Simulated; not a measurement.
# How long does r²SCAN take for C2H10B2S?

C2H10B2S has 15 atoms, and is taken here as neutral and with spin multiplicity 1. A run at the r²SCAN-D4/def2-SVP level (124 basis functions) needed 3.6 s, on 2 threads of an AMD EPYC 7R43 (Zen 3).

Neighbour distances include: B–S 1.92 Å, C–C 1.53 Å, B–C 1.61 Å, B–B 2.06 Å. Single points, run with an electronic-structure code. Each one ran with 2 threads of an AMD EPYC 7R43 (Zen 3).

| Method | Basis | Energy (hartree) | Wall time | Notes |
| --- | --- | --- | --- | --- |
| r²SCAN-D4 | def2-SVP (124 functions) | −529.80181 | 3.6 s | no search from other starts |
| HF | STO-3G (39 functions) | −522.58202 | 0.47 s |  |

No cost ratio is given, since the runs differ in settings.

The r²SCAN-D4/def2-SVP run was launched with `dft run input.yaml --threads 2 --pin off --max-ram 4350MiB --events-out events.jsonl --progress --plain --runs-dir runs`.

Times are wall-clock times, each measured once on a host shared with other jobs, which makes it rough. The times of the program are those of a development build of December 2026. Unless noted, its times include a search for a lower state from other starts. Results belong to these settings; their convergence is not shown here.
